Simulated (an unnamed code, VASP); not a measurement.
# How long does r²SCAN take for Au3?

The system is a slab of composition Au3. A run at the r²SCAN level (3 atoms, 16×16×1 k mesh) finished in 46 s in the unnamed code, on 1 thread of an Arm Neoverse V1.

Starting cell: 3 atoms, edges of 2.940, 2.940 and 19.801 Å, angles of 90°, 90° and 120°. Relaxation of the atoms, run with VASP 6.6.1. Settings: plane waves to 450 eV with PAW (Au); a 12×12×1 k mesh; no spin polarisation; PBE. Result: no gap.

Another structure of this composition: 3 atoms, edges of 2.916, 2.916 and 20.762 Å, angles of 90°, 90° and 120°. Single point with forces and stress, run with the unnamed code. Settings: plane waves to 500 eV with PAW; a 16×16×1 k mesh; no spin polarisation. r²SCAN took 46 s on 1 thread of an Arm Neoverse V1. Result: no gap.

The r²SCAN run was launched with `dft run input.yaml --threads 1 --pin off --max-ram 3584MiB --backend cpu --events-out ev --progress --plain --runs-dir out`.

Times are wall-clock times, each measured once on a host shared with other jobs, which makes it rough. The times of the unnamed code are those of a development build of December 2026. Results belong to these settings; their convergence is not shown here.
